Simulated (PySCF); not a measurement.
# C4H9FO2S at 2 levels of theory: results, times and hardware

C4H9FO2S (SMILES COCS(=O)C(C)F) has 17 atoms, and is taken here as neutral and with spin multiplicity 1. An NMR calculation at the PBE0/pcSseg-1 level (188 basis functions) took 45 s in PySCF, on 1 thread of an Arm Neoverse N1. Every run below took under a minute.

Neighbour distances include: S–O 1.47 Å, C–S 1.89 Å, C–F 1.37 Å, C–O 1.38 to 1.41 Å. NMR calculation, computed with PySCF 2.14.0 (with in-house routines). Settings: pcSseg-1 (188 functions); density fitting. PBE0 took 45 s on 1 thread of an Arm Neoverse N1. Result: mean C shielding 113.3 ppm, mean H shielding 28.19 ppm, HOMO–LUMO gap 6.92 eV.

Another geometry was used too. Neighbour distances include: S–O 1.49 Å, C–S 1.86 to 1.87 Å, C–F 1.37 Å, C–O 1.38 to 1.42 Å. Single point, computed with PySCF 2.14.0 (with in-house routines). Settings: cc-pVDZ (161 functions); density fitting; continuum solvent, chloroform. BLYP took 22 s on 1 thread of an Arm Neoverse N1. Result: energy −806.12350 hartree, HOMO–LUMO gap 4.46 eV, dipole 3.09 D.

Each time is the wall time of a single run on a shared host, where other jobs can slow it. The results hold for the settings shown, and need not be converged.
